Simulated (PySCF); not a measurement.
# What ωB97X and B3LYP cost for C7H5F3

C7H5F3 (SMILES FC(F)(F)[C]1C=CC=C[CH+]1) has 15 atoms, and is taken here with a charge of +1 and with spin multiplicity 2. A run at the B3LYP/def2-TZVP level (340 basis functions) finished in 44 s in PySCF, on 1 thread of an Arm Neoverse V2. Every run below took under a minute.

Neighbour distances: C–F 1.32 to 1.33 Å, C–C 1.37 to 1.52 Å, C–H 1.09 to 1.10 Å. Single points, computed with PySCF 2.14.0 (with in-house routines). Settings: unrestricted; density fitting. Hardware for each run: 1 thread of an Arm Neoverse V2.

| Method | Basis | Energy (hartree) | Wall time | Notes |
| --- | --- | --- | --- | --- |
| B3LYP | def2-TZVP (340 functions) | −569.17945 | 44 s |  |
| ωB97X-D3(BJ) | ma-def2-SVP (205 functions) | −568.68361 | 28 s | also fields on a grid |

No cost ratio is given, since the runs differ in settings.

Times are wall-clock times, each measured once on a shared host, where other jobs can slow it. The results hold for the settings shown, and need not be converged.
